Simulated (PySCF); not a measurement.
# C6H10: results and run times by method

C6H10 (SMILES C=C1CCCC1) has 16 atoms, and is taken here as neutral and with spin multiplicity 3, which need not be its ground state. A run at the B3LYP/6-31G* level (104 basis functions) took 72 s in PySCF, on 1 thread of an Arm Neoverse V2.

Neighbour distances: C–C 1.32 to 1.53 Å, C–H 1.08 to 1.09 Å. Single points, run with PySCF 2.14.0. Settings: unrestricted. Each run used 1 thread of an Arm Neoverse V2.
- HF (3-21G, 74 functions): 1.3 s; energy −231.59403 hartree, dipole 0.02 D
- B3LYP (6-31G*, 104 functions): 72 s; energy −234.47838 hartree, dipole 0.03 D

No cost ratio is given, since the runs differ in settings.

The B3LYP/6-31G* run was launched with `OMP_NUM_THREADS=1 python calc.py`.

Times are wall-clock times, each measured once on a host shared with other jobs, which makes it rough. Results belong to these settings; their convergence is not shown here.
